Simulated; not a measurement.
# Timings for CH6AlNOSi: PBE, CCSD(T) and more

CH6AlNOSi (SMILES O[SiH]1C[NH][AlH]1) has 11 atoms, and is taken here as neutral and with spin multiplicity 1. A run at the CCSD(T)/def2-TZVPP level (261 basis functions) took 2.6 min, on 4 threads of an Arm Neoverse V1.

Neighbour distances include: Al–Si 2.43 Å, Si–O 1.66 Å, Si–C 1.92 Å, Al–N 1.78 Å. Single points, run with an electronic-structure code. Hardware for each run: 4 threads of an Arm Neoverse V1.

| Method | Basis | Energy (hartree) | Correlation energy (hartree) | HOMO–LUMO gap (eV) | Dipole (D) | Wall time | Notes |
| --- | --- | --- | --- | --- | --- | --- | --- |
| PBE-D4 | def2-TZVPP (261 functions) | −703.27071 | – | 3.48 | 1.67 | 2.8 s | also forces |
| r²SCAN-D4 | def2-TZVPP (261 functions) | −703.60612 | – | 3.90 | 1.70 | 6.5 s | also forces |
| B3LYP-D4 | def2-TZVPP (261 functions) | −703.81037 | – | 4.95 | 1.66 | 6.0 s | also forces |
| PBE0-D4 | def2-TZVPP (261 functions) | −703.32824 | – | 5.30 | – | 3.8 s |  |
| ωB97X-V | def2-TZVPP (261 functions) | −703.60889 | – | 9.41 | – | 9.5 s |  |
| B2PLYP | def2-TZVPP (261 functions) | −703.38311 | – | – | – | 7.0 s | 13 frozen orbitals |
| MP2 | def2-QZVPP (491 functions) | −702.55603 | −0.87577 | – | – | 25 s | 13 frozen orbitals |
| CCSD(T) | def2-TZVPP (261 functions) | −702.54437 | −0.88851 | – | – | 2.6 min | 13 frozen orbitals |

With matching settings and hardware, r²SCAN-D4/def2-TZVPP took about 2.3 times as long as PBE-D4/def2-TZVPP, and B3LYP-D4/def2-TZVPP about 2.1 times. No ratio to PBE-D4/def2-TZVPP is drawn for the other higher levels, since the runs differ in settings.

The CCSD(T)/def2-TZVPP run was launched with `dft run in.yaml --threads 4 --pin off --events-out ev --progress --plain --max-ram 10444MiB`.

Times are wall-clock times, each measured once on a shared host, where other jobs can slow it. The times of the program are those of a development build of December 2026. Unless noted, its times include a search for a lower state from other starts. The results hold for the settings shown, and need not be converged.
